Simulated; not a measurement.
# The cost of calculations on TaZn31Se32

The system is a supercell of composition TaZn31Se32 with a charge of +3 per cell. A run at the HSE06 level (64 atoms, 1×1×1 shifted k mesh) took 44 s, on one NVIDIA GB200 GPU and 8 threads of an Arm Neoverse V2. Every run below took under a minute.

Cell: 64 atoms, edges of 11.267 Å, angles of 90°, 22.35 Å³ per atom. Single point with forces, populations and analysis of states, computed with an electronic-structure code. Settings: plane waves to 420 eV with PAW; a 1×1×1 shifted k mesh; no spin polarisation; symmetry off. HSE06 took 44 s on one NVIDIA GB200 GPU and 8 threads of an Arm Neoverse V2. Result: gap 1.88 eV, largest force 0.234 eV/Å.

Starting cell: 64 atoms, edges of 11.267 Å, angles of 90°, 22.35 Å³ per atom. Its atoms' positions may differ from those above. Relaxation of the atoms, computed with an electronic-structure code. Further output: populations. Settings: plane waves to 420 eV with PAW; a 1×1×1 shifted k mesh; no spin polarisation; symmetry off. PBEsol took 9.5 s on one NVIDIA GB200 GPU and 8 threads of an Arm Neoverse V2. Result: gap 1.14 eV.

The HSE06 run was launched with `dft run in.yaml --threads 8 --pin off --max-ram 118750MiB --runs-dir r --events-out ev --progress --plain --backend cuda --devices 0, --max-vram 170GiB`.

Each time is the wall time of a single run on a host shared with other jobs, which makes it rough. Other jobs may have used the GPU too. The times of the program are those of a development build of December 2026. Gaps lie between the cell's highest filled and lowest empty level on the k mesh. The results hold for the settings shown, and need not be converged.
